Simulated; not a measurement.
CFGaO2: results and run times by method

CFGaO2 (SMILES [F][Ga-]12[O][C+]1[O]2) has 5 atoms, and is taken here as neutral and with spin multiplicity 3, which need not be its ground state. A run at the CCSD(T)/def2-SVP level (88 basis functions) finished in 79 s, on 1 thread of an Intel Xeon at 2.5 GHz (Skylake/Cascade Lake). Every run below took under five minutes.

Neighbour distances: Ga–F 1.75 Å, Ga–O 2.07 Å, Ga–C 2.33 Å, C–O 1.25 Å. Single points, run with an electronic-structure code. Settings: unrestricted. Each one ran with 1 thread of an Intel Xeon at 2.5 GHz (Skylake/Cascade Lake).

Method   Basis                       Energy (hartree)  Correlation energy (hartree)  Dipole (D)  Wall time  Notes
PBE0     def2-TZVPD (211 functions)  −2212.81143       –                             2.30        44 s       also forces
MP2      def2-TZVPP (172 functions)  −2211.45191       −1.03083                      –           23 s       13 frozen orbitals
CCSD(T)  def2-SVP (88 functions)     −2210.67039       −0.86026                      –           79 s       13 frozen orbitals

No ratio to PBE0/def2-TZVPD is drawn for MP2/def2-TZVPP or CCSD(T)/def2-SVP, since the runs differ in settings.

The CCSD(T)/def2-SVP run was launched with:
    dft run input.yaml --threads 1 --pin off --max-ram 2610MiB --events-out events.jsonl --progress --plain --runs-dir runs

Each time is the wall time of a single run on a shared host, where other jobs can slow it. The program was a development build of December 2026, and later builds may differ in speed. Unless noted, its times include a search for a lower state from other starts. The results hold for the settings shown, and need not be converged.
